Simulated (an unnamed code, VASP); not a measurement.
# What r²SCAN cost for TiRu2Ge

The system is a crystal of composition TiRu2Ge. A relaxation of cell and atoms at the r²SCAN level (4 atoms, 14×14×14 k mesh) took 2.3 min in the unnamed code, on 1 thread of an Arm Neoverse V1.

Starting cell: 4 atoms, space group Fm-3m, edges of 4.300 Å, angles of 60°, 14.05 Å³ per atom. Relaxation of cell and atoms, computed with the unnamed code. Settings: plane waves to 500 eV with PAW; a 14×14×14 k mesh; no spin polarisation. r²SCAN took 2.3 min on 1 thread of an Arm Neoverse V1. Result: relaxed volume 13.77 Å³/atom, gap 0.07 eV.

The cell is the same as at the start above. Single point, run with VASP 6.6.1. Settings: plane waves to 500 eV with PAW (Ge_d, Ru_pv, Ti_sv); a 6×6×6 k mesh; no spin polarisation; PBE. Result: no gap, pressure −0.1 GPa.

The r²SCAN run was launched with `dft run input.yaml --threads 1 --pin off --max-ram 2560MiB --backend cpu --events-out ev --progress --plain --runs-dir out`.

Each time is the wall time of a single run on a shared host, where other jobs can slow it. The unnamed code was a development build of December 2026, and later builds may differ in speed. Gaps are read on the k mesh, which can miss the band edges. The results hold for the settings shown, and need not be converged.
